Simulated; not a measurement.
# The cost of calculations on BaMg2As2

The system is a crystal of composition BaMg2As2. A relaxation of cell and atoms at the r²SCAN+rVV10 level (10 atoms, 4×4×4 k mesh) took 59 s, on 4 threads of an Intel Xeon 6975P-C (Granite Rapids). Every run below took under five minutes.

Starting cell: 10 atoms, space group C2/m, edges of 7.390, 7.390 and 7.193 Å, angles of 102.9°, 102.9° and 118°, 31.29 Å³ per atom. Relaxation of cell and atoms, computed with an electronic-structure code. Settings: plane waves to 500 eV with PAW; a 4×4×4 k mesh; no spin polarisation. r²SCAN+rVV10 took 59 s on 4 threads of an Intel Xeon 6975P-C (Granite Rapids). Result: relaxed volume 31.90 Å³/atom, no gap.

Starting cell: 10 atoms, space group C2/m, edges of 6.774, 6.774 and 7.413 Å, angles of 100.2°, 100.2° and 121.1°, 27.17 Å³ per atom. Relaxation of cell and atoms, run with an electronic-structure code. Settings: plane waves to 420 eV with PAW; a 4×4×4 k mesh; no spin polarisation. PBEsol took 2.0 min on 4 threads of an Intel Xeon 6975P-C (Granite Rapids). Result: relaxed volume 31.29 Å³/atom, no gap.

The r²SCAN+rVV10 run was launched with `dft run input.yaml --threads 4 --pin off --max-ram 4608MiB --backend cpu --events-out ev --progress --plain --runs-dir out`.

Times are wall-clock times, each measured once on a shared host, where other jobs can slow it. The times of the program are those of a development build of December 2026. The results hold for the settings shown, and need not be converged.
